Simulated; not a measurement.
# NaAlHCl at 6 levels of theory: results, times and hardware

NaAlHCl has 4 atoms, and is taken here as neutral and with spin multiplicity 1. A run at the CCSD(T)/def2-TZVPP level (130 basis functions) finished in 11 s, on 2 threads of an Arm Neoverse V1.

Neighbour distances include: Al–Cl 2.41 Å, Na–Cl 2.53 Å, Na–Al 3.20 Å, Al–H 1.80 Å. Single points, run with an electronic-structure code. Settings: def2-TZVPP (130 functions). Each one ran with 2 threads of an Arm Neoverse V1.
- PBE-D4: 1.5 s; energy −865.16429 hartree
- r²SCAN-D4: 3.5 s; energy −865.51400 hartree
- B3LYP-D4: 2.2 s; energy −865.66456 hartree
- PBE0-D4: 1.9 s; energy −865.23801 hartree, HOMO–LUMO gap 3.28 eV
- ωB97M-V: 8.0 s; energy −865.55161 hartree
- CCSD(T) (11 frozen orbitals): 11 s; energy −864.42727 hartree, correlation energy −0.49058 hartree

With matching settings and hardware, r²SCAN-D4 took about 2.3 times as long as PBE-D4, ωB97M-V about 5.3 times and CCSD(T) about 7.3 times.

The CCSD(T) run was launched with `dft run in.yaml --threads 2 --pin off --events-out ev --progress --plain --max-ram 4352MiB`.

Each time is the wall time of a single run on a shared host, where other jobs can slow it. The program was a development build of December 2026, and later builds may differ in speed. Unless noted, its times include a search for a lower state from other starts. Results belong to these settings; their convergence is not shown here.
